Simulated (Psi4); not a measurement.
# How long does B3LYP take for C2H5O?

C2H5O (SMILES [CH2-]OC) has 8 atoms, and is taken here with a charge of −1 and with spin multiplicity 3, which need not be its ground state. A run at the B3LYP/def2-SVPD level (103 basis functions) took 57 s in Psi4, on 1 thread of an Intel Xeon Platinum 8488C (Sapphire Rapids). Every run below took under five minutes.

Neighbour distances: C–O 1.37 to 1.53 Å, C–H 1.11 to 1.14 Å. Single points, run with Psi4 1.11. Settings: def2-SVPD (103 functions); unrestricted. Hardware for each run: 1 thread of an Intel Xeon Platinum 8488C (Sapphire Rapids).

| Method | Energy (hartree) | Wall time | Notes |
| --- | --- | --- | --- |
| r²SCAN | −154.04835 | 97 s |  |
| B3LYP | −154.14640 | 57 s | also forces |
| BHLYP | −154.03716 | 58 s | also forces |
| PBE0 | −153.95800 | 62 s | also forces |

No ratio to r²SCAN is drawn for B3LYP, BHLYP or PBE0, since the runs differ in settings. The highest filled level lies above zero in at least one run, where the extra charge is then held only by the finite basis.

The B3LYP run was launched with `psi4 -n 1 input.dat output.dat`.

Times are wall-clock times, each measured once on a host shared with other jobs, which makes it rough. Results belong to these settings; their convergence is not shown here.
